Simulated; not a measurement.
Si3H8SO: results and run times by method

Si3H8SO (SMILES [SiH3][SiH2]O[SiH2]S) has 13 atoms, and is taken here as neutral and with spin multiplicity 1. A run at the CCSD(T)/def2-TZVPP level (311 basis functions) finished in 16 min, on 4 threads of an Arm Neoverse V1.

Neighbour distances include: Si–S 2.13 Å, Si–Si 2.35 Å, Si–O 1.63 to 1.65 Å, S–H 1.34 Å. Single points, computed with an electronic-structure code. Hardware for each run: 4 threads of an Arm Neoverse V1.

Method     Basis                       Energy (hartree)  Correlation energy (hartree)  HOMO–LUMO gap (eV)  Dipole (D)  Wall time  Notes
PBE-D4     def2-TZVPP (311 functions)  −1346.18077       –                             5.18                0.65        4.0 s      also forces
r²SCAN-D4  def2-TZVPP (311 functions)  −1346.74725       –                             5.74                0.68        8.0 s      also forces
PBE0-D4    def2-TZVPP (311 functions)  −1346.30720       –                             7.25                –           6.0 s
ωB97M-V    def2-TZVPP (311 functions)  −1346.76356       –                             11.19               0.64        21 s       also forces
ωB97X-V    def2-TZVPP (311 functions)  −1346.66950       –                             11.65               –           14 s
B2PLYP     def2-TZVPP (311 functions)  −1346.34614       –                             –                   –           9.5 s      21 frozen orbitals
MP2        def2-QZVPP (577 functions)  −1344.94486       −0.84877                      –                   –           39 s       21 frozen orbitals
CCSD(T)    def2-TZVPP (311 functions)  −1344.94577       −0.89252                      –                   –           16 min     21 frozen orbitals

At the same numerical settings on the same kind of machine, r²SCAN-D4/def2-TZVPP took about 2.0 times as long as PBE-D4/def2-TZVPP, and ωB97M-V/def2-TZVPP about 5.1 times. No ratio to PBE-D4/def2-TZVPP is drawn for the other higher levels, since the runs differ in settings.

The CCSD(T)/def2-TZVPP run was launched with:
    dft run in.yaml --threads 4 --pin off --events-out ev --progress --plain --max-ram 10444MiB

Times are wall-clock times, each measured once on a shared host, where other jobs can slow it. The times of the program are those of a development build of December 2026. Unless noted, its times include a search for a lower state from other starts. The results hold for the settings shown, and need not be converged.
